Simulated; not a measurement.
# C4H6BClSi: results and run times by method

C4H6BClSi (SMILES [SiH3]C1=C(Cl)C=CB1) has 13 atoms, and is taken here as neutral and with spin multiplicity 1. A run at the r²SCAN-D4/def2-SVP level (136 basis functions) finished in 5.7 s, on 2 threads of an Intel Xeon at 2.5 GHz (Skylake/Cascade Lake). Every run below took under ten seconds.

Neighbour distances include: C–Cl 1.71 Å, Si–C 1.87 Å, C–C 1.33 to 1.49 Å, B–C 1.57 to 1.58 Å. Single points, computed with an electronic-structure code. Hardware for each run: 2 threads of an Intel Xeon at 2.5 GHz (Skylake/Cascade Lake).
- r²SCAN-D4 (def2-SVP, 136 functions; no search from other starts): 5.7 s; energy −929.98072 hartree, HOMO–LUMO gap 1.94 eV
- HF (STO-3G, 49 functions): 1.0 s; energy −917.61038 hartree

No cost ratio is given, since the runs differ in settings.

The r²SCAN-D4/def2-SVP run was launched with `dft run input.yaml --threads 2 --pin off --max-ram 5220MiB --events-out events.jsonl --progress --plain --runs-dir runs`.

Each time is the wall time of a single run on a shared host, where other jobs can slow it. The times of the program are those of a development build of December 2026. Unless noted, its times include a search for a lower state from other starts. Results belong to these settings; their convergence is not shown here.
